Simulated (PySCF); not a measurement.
# C6H10: results and run times by method

C6H10 (SMILES C=C1CC(C)C1) has 16 atoms, and is taken here as neutral and with spin multiplicity 1. An NMR calculation at the B3LYP/pcSseg-1 level (152 basis functions) took 14 s in PySCF, on 1 thread of an Arm Neoverse V1. Every run below took under a minute.

Neighbour distances: C–C 1.33 to 1.55 Å, C–H 1.09 to 1.10 Å. NMR calculations, computed with PySCF 2.14.0 (with in-house routines). Settings: pcSseg-1 (152 functions); density fitting. Each run used 1 thread of an Arm Neoverse V1.

| Method | Mean C shielding (ppm) | Mean H shielding (ppm) | HOMO–LUMO gap (eV) | Wall time |
| --- | --- | --- | --- | --- |
| KT2 | 118.3 | 28.60 | 5.24 | 23 s |
| KT3 | 118.3 | 28.77 | 5.25 | 23 s |
| B3LYP | 111.8 | 28.87 | 6.90 | 14 s |
| PBE0 | 117.8 | 28.73 | 7.34 | 13 s |
| mPW1PW91 | 116.9 | 28.79 | 7.35 | 14 s |

With matching settings and hardware, PBE0 took about 0.57 times as long as KT2. A ratio under one can come from fewer iterations or a quieter host.

Times are wall-clock times, each measured once on a shared host, where other jobs can slow it. Results belong to these settings; their convergence is not shown here.
